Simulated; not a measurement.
# Timings for C12H10Fe: PBE, RPA@PBE and more

C12H10Fe has 23 atoms, and is taken here with a charge of +1 and with spin multiplicity 2. A run at the RPA@PBE/def2-TZVP level (477 basis functions) finished in 8.1 s, on one NVIDIA H100 GPU and 2 threads of an AMD EPYC 7R13 (Zen 3), building on an earlier run. Every run below took under a minute.

Neighbour distances: Fe–C 2.06 to 2.15 Å, C–C 1.23 to 1.45 Å, C–H 1.08 to 1.10 Å. Single points, computed with an electronic-structure code. Settings: unrestricted; no search from other starts. Each one ran with one NVIDIA H100 GPU and 2 threads of an AMD EPYC 7R13 (Zen 3).

| Method | Basis | Energy (hartree) | Correlation energy (hartree) | Wall time | Notes |
| --- | --- | --- | --- | --- | --- |
| PBE-D4 | def2-TZVP (477 functions) | −1726.12939 | – | 3.9 s | density fitting; started from an earlier run |
| r²SCAN-D4 | def2-TZVP (477 functions) | −1726.64659 | – | 7.0 s | density fitting; started from an earlier run; also forces |
| HF | 6-31G (155 functions) | −1721.90393 | – | 2.3 s |  |
| B3LYP-D4 | 6-31G (155 functions) | −1726.52072 | – | 3.2 s |  |
| PBE0-D4 | def2-TZVP (477 functions) | −1726.13701 | – | 5.5 s | density fitting; started from an earlier run |
| B2PLYP | def2-TZVP (477 functions) | −1726.29825 | – | 12 s | 17 frozen orbitals; density fitting; started from an earlier run; also forces |
| MP2 | def2-TZVP (477 functions) | −1724.85318 | −2.43871 | 6.5 s | 17 frozen orbitals; started from an earlier run |
| RPA@PBE | def2-TZVP (477 functions) | −1726.00994 | −3.82040 | 8.1 s | 17 frozen orbitals; started from an earlier run |

No ratio to PBE-D4/def2-TZVP is drawn for the higher levels, because of different settings or a start from an earlier run. ⟨S²⟩ of the unrestricted determinant reaches 1.74, against 0.75 for a pure spin state.

The RPA@PBE/def2-TZVP run was launched with `dft run in.yaml --threads 2 --pin off --events-out ev --progress --plain --max-ram 22528MiB --backend cuda --devices 0, --max-vram 18GiB`.

Times are wall-clock times, each measured once on a shared host, where other jobs can slow it. Other jobs may have used the GPU too. The program was a development build of December 2026, and later builds may differ in speed. Results belong to these settings; their convergence is not shown here.
